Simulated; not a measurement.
# C24H18O8S6: results and run times by method

C24H18O8S6 (SMILES Sc1sc(-c2sc(-c3sc(-c4sc(S)c5c4OCCO5)c4c3OCCO4)c3c2OCCO3)c2c1OCCO2) has 56 atoms, and is taken here as neutral and with spin multiplicity 1. A run at the PBE0-D4/def2-SVP level (646 basis functions) needed 10 s, on one NVIDIA H100 GPU and 2 threads of an AMD EPYC 7R13 (Zen 3), building on an earlier run. Every run below took under a minute.

Neighbour distances include: C–S 1.75 to 1.76 Å, C–O 1.36 to 1.43 Å, C–C 1.39 to 1.52 Å, S–H 1.37 Å. Single points, run with an electronic-structure code. Settings: def2-SVP (646 functions); no search from other starts; density fitting; started from an earlier run. Each run used one NVIDIA H100 GPU and 2 threads of an AMD EPYC 7R13 (Zen 3).

| Method | Energy (hartree) | HOMO–LUMO gap (eV) | Dipole (D) | Wall time | Notes |
| --- | --- | --- | --- | --- | --- |
| PBE-D4 | −3911.71522 | 1.90 | – | 11 s |  |
| r²SCAN-D4 | −3913.43373 | 2.05 | 4.81 | 14 s | also forces |
| PBE0-D4 | −3911.93524 | 3.27 | – | 10 s |  |

No ratio to PBE-D4 is drawn for r²SCAN-D4 or PBE0-D4, because of different settings or a start from an earlier run.

The PBE0-D4 run was launched with `dft run in.yaml --threads 2 --pin off --events-out ev --progress --plain --max-ram 32768MiB --backend cuda --devices 0, --max-vram 18GiB`.

Each time is the wall time of a single run on a shared host, where other jobs can slow it. Other jobs may have used the GPU too. The program was a development build of December 2026, and later builds may differ in speed. The results hold for the settings shown, and need not be converged.
